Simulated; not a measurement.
# The cost of calculations on GaN2H4Br

GaN2H4Br has 8 atoms, and is taken here with a charge of +1 and with spin multiplicity 2. A run at the B2PLYP/x2c-TZVPPall level (214 basis functions) took 41 s, on 4 threads of an Arm Neoverse V1. Every run below took under five minutes.

Neighbour distances: Ga–Br 2.29 Å, Ga–N 1.80 Å, N–H 1.01 Å. Single point, run with an electronic-structure code. Settings: def2-TZVPD (221 functions); unrestricted. PBE0 took 77 s on 2 threads of an Arm Neoverse V1. Result: energy −4610.05772 hartree.

Another geometry was used too. Neighbour distances: Ga–Br 2.30 Å, Ga–N 1.77 to 1.99 Å, N–H 0.83 to 1.05 Å. The geometry need not be a minimum. Single point with forces, computed with an electronic-structure code. Settings: x2c-TZVPPall (214 functions); unrestricted. B2PLYP (20 frozen orbitals) took 41 s on 4 threads of an Arm Neoverse V1. Result: energy −4660.98613 hartree.

The B2PLYP/x2c-TZVPPall run was launched with `dft run in.yaml --threads 4 --pin off --events-out ev --progress --plain --max-ram 10444MiB`.

Times are wall-clock times, each measured once on a shared host, where other jobs can slow it. The program was a development build of December 2026, and later builds may differ in speed. Unless noted, its times include a search for a lower state from other starts. The results hold for the settings shown, and need not be converged.
